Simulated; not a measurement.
How long does CCSD(T) take for Na5?

Na5 has 5 atoms, and is taken here with a charge of +1 and with spin multiplicity 1. A run at the CCSD(T)/def2-TZVPP level (160 basis functions) needed 79 s, on 4 threads of an Arm Neoverse V1, building on an earlier run. Every run below took under five minutes.

Neighbour distances: Na–Na 3.36 to 3.68 Å. Single points, computed with an electronic-structure code. Settings: no search from other starts. Each one ran with 4 threads of an Arm Neoverse V1.

Method     Basis                       Energy (hartree)  Correlation energy (hartree)  HOMO–LUMO gap (eV)  Wall time  Notes
PBE        def2-TZVP (160 functions)   −810.75297        –                             1.38                1.9 s      started from an earlier run
revPBE     def2-TZVP (160 functions)   −811.13133        –                             1.38                2.1 s      started from an earlier run
r²SCAN     def2-TZVP (160 functions)   −811.16419        –                             1.55                4.7 s      started from an earlier run; also forces
HF         STO-3G (45 functions)       −798.47858        –                             5.56                0.15 s
CAM-B3LYP  def2-TZVP (160 functions)   −811.27294        –                             3.72                3.0 s      started from an earlier run
PBE0       def2-TZVP (160 functions)   −810.82291        –                             2.32                2.4 s      started from an earlier run
r²SCANh    def2-TZVP (160 functions)   −811.15062        –                             1.88                4.7 s      started from an earlier run
B2PLYP     def2-TZVP (160 functions)   −810.97972        –                             –                   3.6 s      5 frozen orbitals; started from an earlier run
MP2        def2-TZVP (160 functions)   −810.01467        −0.86081                      –                   1.7 s      5 frozen orbitals; started from an earlier run
RPA@PBE    def2-TZVP (160 functions)   −810.45257        −1.32092                      –                   4.2 s      5 frozen orbitals; started from an earlier run
CCSD(T)    def2-TZVPP (160 functions)  −810.06719        −0.91332                      –                   79 s       5 frozen orbitals; started from an earlier run

No ratio to PBE/def2-TZVP is drawn for the higher levels, because of different settings or a start from an earlier run.

The CCSD(T)/def2-TZVPP run was launched with:
    dft run in.yaml --threads 4 --pin off --events-out ev --progress --plain --max-ram 3916MiB

Each time is the wall time of a single run on a host shared with other jobs, which makes it rough. The program was a development build of December 2026, and later builds may differ in speed. The results hold for the settings shown, and need not be converged.
